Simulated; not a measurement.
CH2OSSi at 6 levels of theory: results, times and hardware

CH2OSSi has 6 atoms, and is taken here as neutral and with spin multiplicity 1. A run at the CCSD(T)/def2-TZVPP level (174 basis functions) finished in 66 s, on 2 threads of an Arm Neoverse N1. Every run below took under five minutes.

Neighbour distances include: Si–S 2.17 Å, Si–O 1.63 Å, C–S 2.07 Å, Si–C 1.74 Å. Single points, computed with an electronic-structure code. Settings: def2-TZVPP (174 functions). Hardware for each run: 2 threads of an Arm Neoverse N1.

Method     Energy (hartree)  Correlation energy (hartree)  HOMO–LUMO gap (eV)  Wall time  Notes
PBE-D4     −801.72486        –                             –                   2.9 s
r²SCAN-D4  −802.04606        –                             –                   6.5 s
B3LYP-D4   −802.19703        –                             –                   4.9 s
PBE0-D4    −801.76856        –                             3.80                4.5 s
ωB97M-V    −802.07514        –                             –                   15 s
CCSD(T)    −801.02403        −0.75700                      –                   66 s       12 frozen orbitals

At the same numerical settings on the same kind of machine, r²SCAN-D4 took about 2.2 times as long as PBE-D4, ωB97M-V about 5.2 times and CCSD(T) about 23 times.

The CCSD(T) run was launched with:
    dft run in.yaml --threads 2 --pin off --events-out ev --progress --plain --max-ram 4352MiB

Each time is the wall time of a single run on a shared host, where other jobs can slow it. The program was a development build of December 2026, and later builds may differ in speed. Unless noted, its times include a search for a lower state from other starts. The results hold for the settings shown, and need not be converged.
